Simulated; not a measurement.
# C2H7InO3 at 11 levels of theory: results, times and hardware

C2H7InO3 (SMILES C[O][In]([OH])[O]C) has 13 atoms, and is taken here as neutral and with spin multiplicity 1. A run at the CCSD(T)/def2-SVP level (131 basis functions) took 16 s, on 4 threads of an Intel Xeon Platinum 8488C (Sapphire Rapids). Every run below took under a minute.

Neighbour distances: In–O 1.97 Å, C–O 1.41 Å, O–H 0.96 Å, C–H 1.09 to 1.10 Å. Single points, run with an electronic-structure code. Settings: core potential. Each run used 4 threads of an Intel Xeon Platinum 8488C (Sapphire Rapids).

| Method | Basis | Energy (hartree) | Correlation energy (hartree) | HOMO–LUMO gap (eV) | Dipole (D) | Wall time | Notes |
| --- | --- | --- | --- | --- | --- | --- | --- |
| LDA | def2-TZVPP (303 functions) | −493.68969 | – | 3.18 | – | 1.4 s |  |
| revPBE-D4 | def2-TZVPP (303 functions) | −496.35359 | – | 3.40 | – | 2.1 s |  |
| B97M-V | def2-TZVPP (303 functions) | −496.30763 | – | 3.82 | – | 9.0 s |  |
| r²SCAN-D4 | def2-TZVPP (303 functions) | −496.28997 | – | 3.87 | 0.28 | 4.2 s | also forces |
| BHLYP-D4 | def2-TZVPP (303 functions) | −496.13927 | – | 8.18 | – | 3.5 s |  |
| HSE06-D4 | def2-TZVPP (303 functions) | −496.02402 | – | 5.03 | – | 3.9 s |  |
| PBE0-D4 | def2-TZVPP (303 functions) | −496.04057 | – | 5.81 | – | 3.7 s |  |
| B2PLYP | def2-TZVPP (303 functions) | −495.94585 | – | – | – | 7.0 s | 9 frozen orbitals |
| MP2 | def2-TZVPP (303 functions) | −495.10624 | −1.35728 | – | – | 5.0 s | 9 frozen orbitals |
| RPA@PBE | def2-TZVPP (303 functions) | −495.74595 | −2.09007 | – | – | 9.5 s | 9 frozen orbitals |
| CCSD(T) | def2-SVP (131 functions) | −494.36846 | −1.00597 | – | – | 16 s | 9 frozen orbitals |

On like hardware and at like settings, B2PLYP/def2-TZVPP took about 4.8 times as long as LDA/def2-TZVPP, MP2/def2-TZVPP about 3.4 times and RPA@PBE/def2-TZVPP about 6.6 times. No ratio to LDA/def2-TZVPP is drawn for r²SCAN-D4/def2-TZVPP or CCSD(T)/def2-SVP, since the runs differ in settings.

The CCSD(T)/def2-SVP run was launched with `dft run in.yaml --threads 4 --pin off --events-out ev --progress --plain --max-ram 11315MiB`.

Times are wall-clock times, each measured once on a shared host, where other jobs can slow it. The times of the program are those of a development build of December 2026. Unless noted, its times include a search for a lower state from other starts. The results hold for the settings shown, and need not be converged.
